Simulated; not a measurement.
Si3H2OF: results and run times by method

Si3H2OF (SMILES F[Si]1=[Si]O[SiH2]1) has 7 atoms, and is taken here as neutral and with spin multiplicity 2. A run at the CCSD(T)/def2-SVP level (92 basis functions) took 9.0 s, on 2 threads of an Intel Xeon 6975P-C (Granite Rapids).

Neighbour distances: Si–Si 2.36 to 2.42 Å, Si–F 1.64 Å, Si–O 1.70 to 1.72 Å, Si–H 1.49 Å. Single points, run with an electronic-structure code. Settings: unrestricted. Each one ran with 2 threads of an Intel Xeon 6975P-C (Granite Rapids).

Method   Basis                       Energy (hartree)  Correlation energy (hartree)  Wall time  Notes
MP2      def2-TZVPP (216 functions)  −1043.20824       −0.78092                      7.2 s      17 frozen orbitals
CCSD(T)  def2-SVP (92 functions)     −1042.55236       −0.67073                      9.0 s      17 frozen orbitals

No ratio is drawn from the two times, since the runs differ in settings. ⟨S²⟩ of the unrestricted determinant reaches 1.00, against 0.75 for a pure spin state.

Another geometry was used too. Neighbour distances: Si–Si 2.33 to 2.40 Å, Si–F 1.68 Å, Si–O 1.62 to 1.71 Å, Si–H 1.47 Å. Single point, run with an electronic-structure code. Settings: def2-SVP (92 functions); unrestricted; no search from other starts. r²SCAN-D4 took 1.8 s on 2 threads of an Intel Xeon 6975P-C (Granite Rapids). Result: energy −1044.19530 hartree.

The CCSD(T)/def2-SVP run was launched with:
    dft run input.yaml --threads 2 --pin off --max-ram 4350MiB --events-out events.jsonl --progress --plain --runs-dir runs

Each time is the wall time of a single run on a host shared with other jobs, which makes it rough. The times of the program are those of a development build of December 2026. Unless noted, its times include a search for a lower state from other starts. The results hold for the settings shown, and need not be converged.
